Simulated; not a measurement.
# Timings for Mg2Sc: PBE and r²SCAN

The system is a crystal of composition Mg2Sc. A relaxation of cell and atoms at the r²SCAN level (6 atoms, 4×4×4 k mesh) took 5.4 min, on 1 thread of an Arm Neoverse V1. Every run below took under ten minutes.

Starting cell: 6 atoms, space group P4_2/mnm, edges of 6.062, 6.062 and 3.904 Å, angles of 90°, 23.91 Å³ per atom. Relaxations of cell and atoms, run with an electronic-structure code. Settings: a 4×4×4 k mesh; no spin polarisation.

| Method | Basis | Relaxed volume (Å³/atom) | Gap (eV) | Wall time | Hardware |
| --- | --- | --- | --- | --- | --- |
| PBE | PAW, 420 eV | 32.86 | none | 62 s | 1 thread, Intel Xeon 6975P-C (Granite Rapids) |
| r²SCAN | PAW, 500 eV | 33.21 | none | 5.4 min | 1 thread, Arm Neoverse V1 |

No cost ratio is given, since the runs differ in hardware and settings.

The r²SCAN run was launched with `dft run input.yaml --threads 1 --pin off --max-ram 3072MiB --backend cpu --events-out ev --progress --plain --runs-dir out`.

Each time is the wall time of a single run on a shared host, where other jobs can slow it. The times of the program are those of a development build of December 2026. The results hold for the settings shown, and need not be converged.
